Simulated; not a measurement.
# Timings for Si2P: PBE, CCSD(T) and more

Si2P has 3 atoms, and is taken here as neutral and with spin multiplicity 2. A run at the CCSD(T)/def2-QZVPP level (210 basis functions) took 5.0 min, on 4 threads of an Arm Neoverse V1. Every run below took under ten minutes.

Neighbour distances: Si–P 2.10 Å. Single points, computed with an electronic-structure code. Settings: unrestricted.

| Method | Basis | Energy (hartree) | Correlation energy (hartree) | Wall time | Hardware | Notes |
| --- | --- | --- | --- | --- | --- | --- |
| PBE | cc-pVDZ (54 functions) | −919.80513 | – | 3.9 s | 1 thread, AMD EPYC 9R45 (Zen 5) |  |
| r²SCAN | cc-pVDZ (54 functions) | −920.16726 | – | 8.5 s | 1 thread, AMD EPYC 9R45 (Zen 5) |  |
| HF | cc-pVDZ (54 functions) | −918.52223 | – | 1.5 s | 1 thread, AMD EPYC 9R45 (Zen 5) |  |
| B3LYP | cc-pVDZ (54 functions) | −920.29937 | – | 4.8 s | 1 thread, AMD EPYC 9R45 (Zen 5) |  |
| PBE0 | cc-pVDZ (54 functions) | −919.87624 | – | 1.6 s | 1 thread, AMD EPYC 9R45 (Zen 5) |  |
| ωB97M-V | cc-pVDZ (54 functions) | −920.19275 | – | 6.0 s | 1 thread, AMD EPYC 9R45 (Zen 5) |  |
| B2PLYP | cc-pVDZ (54 functions) | −919.86597 | – | 2.8 s | 1 thread, AMD EPYC 9R45 (Zen 5) | 15 frozen orbitals |
| MP2 | cc-pVDZ (54 functions) | −918.76299 | −0.24076 | 1.8 s | 1 thread, AMD EPYC 9R45 (Zen 5) | 15 frozen orbitals |
| RPA@PBE | cc-pVDZ (54 functions) | −918.95308 | −0.47058 | 6.0 s | 1 thread, AMD EPYC 9R45 (Zen 5) | 15 frozen orbitals |
| CCSD(T) | cc-pVDZ (54 functions) | −918.82589 | −0.30365 | 12 s | 1 thread, AMD EPYC 9R45 (Zen 5) | 15 frozen orbitals |
| CCSD(T) | cc-pVTZ (102 functions) | −918.92340 | −0.37079 | 10 s | 1 × NVIDIA H100 + 2 threads, AMD EPYC 7R13 (Zen 3) | 15 frozen orbitals |
| CCSD(T) | def2-QZVPP (210 functions) | −918.95688 | −0.39343 | 5.0 min | 4 threads, Arm Neoverse V1 | 15 frozen orbitals |
| BCCD(T) | cc-pVDZ (54 functions) | −918.82653 | −0.30430 | 12 s | 1 thread, AMD EPYC 9R45 (Zen 5) | 15 frozen orbitals |
| CCSDT(Q) | cc-pVDZ (54 functions) | −918.83068 | −0.30844 | 35 s | 1 thread, AMD EPYC 9R45 (Zen 5) | 15 frozen orbitals |

No ratio to PBE/cc-pVDZ is drawn for the higher levels, because of different hardware or settings or searches for a lower state. ⟨S²⟩ of the unrestricted determinant reaches 1.06, against 0.75 for a pure spin state. CCSDT(Q)/cc-pVDZ lies 4.79 millihartree below CCSD(T)/cc-pVDZ. The T1 diagnostic reaches 0.059, so coupled cluster is less dependable here than usual.

The CCSD(T)/def2-QZVPP run was launched with `dft run in.yaml --threads 4 --pin off --events-out ev --progress --plain --max-ram 9574MiB`.

Each time is the wall time of a single run on a shared host, where other jobs can slow it. Other jobs may have used the GPU too. The times of the program are those of a development build of December 2026. Unless noted, its times include a search for a lower state from other starts. The results hold for the settings shown, and need not be converged.
